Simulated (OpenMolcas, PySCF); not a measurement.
# AlH2Cl at 12 levels of theory: results, times and hardware

AlH2Cl (SMILES [AlH2][Cl]) has 4 atoms, and is taken here as neutral and with spin multiplicity 3, which need not be its ground state. A run at the CCSDT/STO-3G level (20 basis functions) finished in 1.8 s in PySCF, on 1 thread of an Arm Neoverse N1.

Neighbour distances: Al–Cl 2.01 Å, Al–H 1.54 Å. Single points, run with PySCF 2.14.0. Settings: STO-3G (20 functions); unrestricted. Each run used 1 thread of an Arm Neoverse N1.

| Method | Energy (hartree) | Correlation energy (hartree) | Dipole (D) | Wall time | Notes |
| --- | --- | --- | --- | --- | --- |
| PBE | −695.32647 | – | 1.72 | 6.3 s |  |
| SVWN5 | −693.05355 | – | 1.88 | 3.6 s |  |
| r²SCAN | −695.64612 | – | 1.92 | 9.9 s |  |
| B3LYP | −695.67834 | – | 1.93 | 6.9 s |  |
| M06-2X | −695.69409 | – | 2.67 | 9.3 s |  |
| PBE0 | −695.42535 | – | 2.20 | 6.3 s |  |
| B2PLYP | −695.35896 | – | – | 6.9 s | 10 frozen orbitals |
| MP2 | −694.54613 | −0.02796 | – | 1.1 s | 10 frozen orbitals |
| CISD | −694.56869 | −0.05052 | – | 1.2 s | 10 frozen orbitals |
| CCSD(T) | −694.57084 | −0.05267 | – | 1.1 s | 10 frozen orbitals |
| CCSDT | −694.57125 | −0.05308 | – | 1.8 s | 10 frozen orbitals |

At the same numerical settings on the same kind of machine, r²SCAN took about 1.6 times as long as PBE, PBE0 about as long and B2PLYP about 1.1 times. No ratio to PBE is drawn for some of the others, because of a very short run. CCSDT lies 0.41 millihartree below CCSD(T).

The geometry is the same as above. Single points, run with OpenMolcas 26.06. Settings: STO-3G (20 functions). Hardware for each run: 1 thread of an Arm Neoverse V1.

| Method | Energy (hartree) | Dipole (D) | Notes |
| --- | --- | --- | --- |
| PBE | −695.32647 | 1.72 | unrestricted |
| r²SCAN | −695.64614 | 1.93 | unrestricted |
| HF | −694.51816 | 4.21 | unrestricted |
| PBE0 | −695.42536 | 2.20 | unrestricted |
| CCSD(T) | −694.57081 | – | 10 frozen orbitals; restricted open-shell |

The CCSDT run was launched with `OMP_NUM_THREADS=1 python input.py`.

Times are wall-clock times, each measured once on a host shared with other jobs, which makes it rough. Results belong to these settings; their convergence is not shown here.
